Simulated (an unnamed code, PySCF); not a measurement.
# C3H10NPSi2 at 4 levels of theory: results, times and hardware

C3H10NPSi2 (SMILES C=CC=PN([SiH3])[SiH3]) has 17 atoms, and is taken here as neutral and with spin multiplicity 1. A run at the CCSD(T)/def2-SVP level (160 basis functions) needed 39 s in the unnamed code, on 4 threads of an Arm Neoverse V1.

Neighbour distances include: P–N 1.72 Å, C–P 1.68 Å, Si–N 1.76 to 1.77 Å, C–C 1.34 to 1.45 Å. Single points, run with the unnamed code. Hardware for each run: 4 threads of an Arm Neoverse V1.

| Method | Basis | Energy (hartree) | Correlation energy (hartree) | Wall time | Notes |
| --- | --- | --- | --- | --- | --- |
| MP2 | def2-TZVPP (390 functions) | −1093.67580 | −1.09439 | 18 s | 19 frozen orbitals |
| CCSD(T) | def2-SVP (160 functions) | −1093.06143 | −1.00538 | 39 s | 19 frozen orbitals |

No cost ratio is given, since the runs differ in settings.

Another geometry was used too. Neighbour distances include: P–N 1.70 Å, C–P 1.69 Å, Si–N 1.75 to 1.76 Å, C–C 1.34 to 1.43 Å. TDDFT calculation with polarisability, computed with PySCF 2.14.0 (with in-house routines). Settings: def2-SVPD (232 functions); density fitting; PBE0 (6 singlets and 2 triplets). Result: lowest singlet excitation 4.07 eV, HOMO–LUMO gap 4.36 eV.

Another geometry was used too. Neighbour distances include: P–N 1.73 Å, C–P 1.69 Å, Si–N 1.74 Å, C–C 1.34 to 1.43 Å. Single point, computed with the unnamed code. Settings: def2-SVP (160 functions); no search from other starts. r²SCAN-D4 took 2.6 s on 4 threads of an Arm Neoverse V1. Result: energy −1094.80688 hartree.

The CCSD(T)/def2-SVP run was launched with `dft run input.yaml --threads 4 --pin off --max-ram 7830MiB --events-out events.jsonl --progress --plain --runs-dir runs`.

Times are wall-clock times, each measured once on a shared host, where other jobs can slow it. The unnamed code was a development build of December 2026, and later builds may differ in speed. Unless noted, its times include a search for a lower state from other starts. Results belong to these settings; their convergence is not shown here.
